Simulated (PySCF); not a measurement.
# Timings for C5H3BrN2O: KT3 and B3LYP

C5H3BrN2O (SMILES O=Cc1ccc(Br)nn1) has 12 atoms, and is taken here as neutral and with spin multiplicity 1. An NMR calculation at the B3LYP/pcSseg-1 level (192 basis functions) needed 28 s in PySCF, on 1 thread of an Arm Neoverse V1. Every run below took under a minute.

Neighbour distances include: C–Br 1.89 Å, C–O 1.20 Å, N–N 1.29 Å, C–N 1.32 to 1.33 Å. NMR calculations, computed with PySCF 2.14.0 (with in-house routines). Settings: pcSseg-1 (192 functions); density fitting. Each one ran with 1 thread of an Arm Neoverse V1.

| Method | Mean C shielding (ppm) | Mean H shielding (ppm) | HOMO–LUMO gap (eV) | Wall time | Notes |
| --- | --- | --- | --- | --- | --- |
| KT3 | 35.7 | 22.94 | 2.76 | 22 s | continuum solvent, acetone |
| B3LYP | 18.6 | 22.78 | 4.50 | 28 s | continuum solvent, tetrahydrofuran |

No ratio is drawn from the two times, since the runs differ in settings.

Each time is the wall time of a single run on a shared host, where other jobs can slow it. Results belong to these settings; their convergence is not shown here.
